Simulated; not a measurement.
How long does B3LYP take for C2H4MgO?

C2H4MgO has 8 atoms, and is taken here as neutral and with spin multiplicity 1. A run at the B3LYP-D4/def2-TZVPP level (181 basis functions) took 3.4 s, on 2 threads of an Arm Neoverse V1.

Neighbour distances: Mg–C 1.99 to 2.08 Å, C–O 1.33 Å, O–H 0.97 Å, C–H 1.09 to 1.10 Å. Single points, computed with an electronic-structure code. Settings: def2-TZVPP (181 functions). Each one ran with 2 threads of an Arm Neoverse V1.

Method     Energy (hartree)  HOMO–LUMO gap (eV)  Wall time
PBE-D4     −353.51490        –                   3.8 s
r²SCAN-D4  −353.69990        –                   8.0 s
B3LYP-D4   −353.84205        –                   3.4 s
PBE0-D4    −353.51726        1.36                3.4 s
ωB97M-V    −353.70564        –                   9.5 s

With matching settings and hardware, r²SCAN-D4 took about 2.1 times as long as PBE-D4, and ωB97M-V about 2.5 times.

The B3LYP-D4 run was launched with:
    dft run in.yaml --threads 2 --pin off --events-out ev --progress --plain --max-ram 4352MiB

Times are wall-clock times, each measured once on a shared host, where other jobs can slow it. The program was a development build of December 2026, and later builds may differ in speed. Unless noted, its times include a search for a lower state from other starts. Results belong to these settings; their convergence is not shown here.
